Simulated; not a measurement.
# Timings for C2H9NSi: PBE, PBE0 and more

C2H9NSi has 13 atoms, and is taken here with a charge of +1 and with spin multiplicity 2. A run at the PBE0-D4/def2-TZVP level (184 basis functions) took 3.0 s, on 4 threads of an Intel Xeon at 2.6 GHz, building on an earlier run. Every run below took under ten seconds.

Neighbour distances include: Si–N 1.73 Å, Si–C 1.87 Å, C–N 1.44 Å, Si–H 1.50 to 1.51 Å. Single points, computed with an electronic-structure code. Settings: def2-TZVP (184 functions); unrestricted; no search from other starts; started from an earlier run. Hardware for each run: 4 threads of an Intel Xeon at 2.6 GHz.

| Method | Energy (hartree) | Wall time |
| --- | --- | --- |
| PBE-D4 | −425.30775 | 2.4 s |
| r²SCAN-D4 | −425.53131 | 3.4 s |
| PBE0-D4 | −425.35337 | 3.0 s |

No ratio to PBE-D4 is drawn for r²SCAN-D4 or PBE0-D4, because of a start from an earlier run.

The PBE0-D4 run was launched with `dft run in.yaml --threads 4 --pin off --events-out ev --progress --plain --max-ram 3916MiB`.

Each time is the wall time of a single run on a shared host, where other jobs can slow it. The program was a development build of December 2026, and later builds may differ in speed. Results belong to these settings; their convergence is not shown here.
